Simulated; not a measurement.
# Timings for Ge2NH9: PBE and B3LYP

Ge2NH9 has 12 atoms, and is taken here as neutral and with spin multiplicity 1. A geometry optimisation at the B3LYP-D4/def2-SVP level (123 basis functions) finished in 37 s, on 4 threads of an Intel Xeon Platinum 8259CL (Cascade Lake).

Neighbour distances at the start: Ge–Ge 2.44 Å, Ge–H 1.54 to 1.55 Å, N–H 1.02 to 1.04 Å. No bond of normal length joins Ge2H6 and NH3, which come within 1.87 Å. Geometry optimisation, computed with an electronic-structure code. Settings: def2-SVP (123 functions). B3LYP-D4 took 37 s on 4 threads of an Intel Xeon Platinum 8259CL (Cascade Lake). Result: energy −4213.69912 hartree, dipole 1.29 D.

Neighbour distances at the start: Ge–Ge 2.41 Å, Ge–H 1.54 to 1.56 Å, N–H 1.03 to 1.04 Å. No bond of normal length joins Ge2H6 and NH3, which come within 1.98 Å. Geometry optimisation, computed with an electronic-structure code. Settings: def2-SVP (123 functions). PBE took 14 s on 4 threads of an Arm Neoverse V2. Result: energy −4212.86812 hartree, dipole 3.07 D.

The B3LYP-D4 run was launched with `dft run input.yaml --threads 4 --pin off --max-ram 5120MiB --backend cpu --events-out ev --progress --plain --runs-dir out`.

Each time is the wall time of a single run on a shared host, where other jobs can slow it. The program was a development build of December 2026, and later builds may differ in speed. Unless noted, its times include a search for a lower state from other starts. The results hold for the settings shown, and need not be converged.
